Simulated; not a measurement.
# How long does CCSD(T) take for C3H6F2O2Si?

C3H6F2O2Si (SMILES CC1(O[SiH](F)F)CO1) has 14 atoms, and is taken here as neutral and with spin multiplicity 1. A run at the CCSD(T)/def2-SVP level (146 basis functions) finished in 41 s, on 4 threads of an Arm Neoverse V1.

Neighbour distances include: Si–F 1.61 to 1.62 Å, Si–O 1.65 Å, C–O 1.40 to 1.44 Å, C–C 1.47 to 1.50 Å. Single points, computed with an electronic-structure code. Hardware for each run: 4 threads of an Arm Neoverse V1.
- MP2 (def2-TZVPP, 343 functions; 12 frozen orbitals): 9.9 s; energy −756.58154 hartree, correlation energy −1.58165 hartree
- CCSD(T) (def2-SVP, 146 functions; 12 frozen orbitals): 41 s; energy −755.62664 hartree, correlation energy −1.31588 hartree

No cost ratio is given, since the runs differ in settings.

Another geometry was used too. Neighbour distances include: Si–F 1.59 to 1.60 Å, Si–O 1.60 Å, C–O 1.38 to 1.41 Å, C–C 1.47 to 1.51 Å. Single point, run with an electronic-structure code. Settings: def2-SVP (146 functions); no search from other starts. r²SCAN-D4 took 1.8 s on 4 threads of an Arm Neoverse V1. Result: energy −756.98167 hartree.

The CCSD(T)/def2-SVP run was launched with `dft run input.yaml --threads 4 --pin off --max-ram 7830MiB --events-out events.jsonl --progress --plain --runs-dir runs`.

Each time is the wall time of a single run on a shared host, where other jobs can slow it. The program was a development build of December 2026, and later builds may differ in speed. Unless noted, its times include a search for a lower state from other starts. Results belong to these settings; their convergence is not shown here.
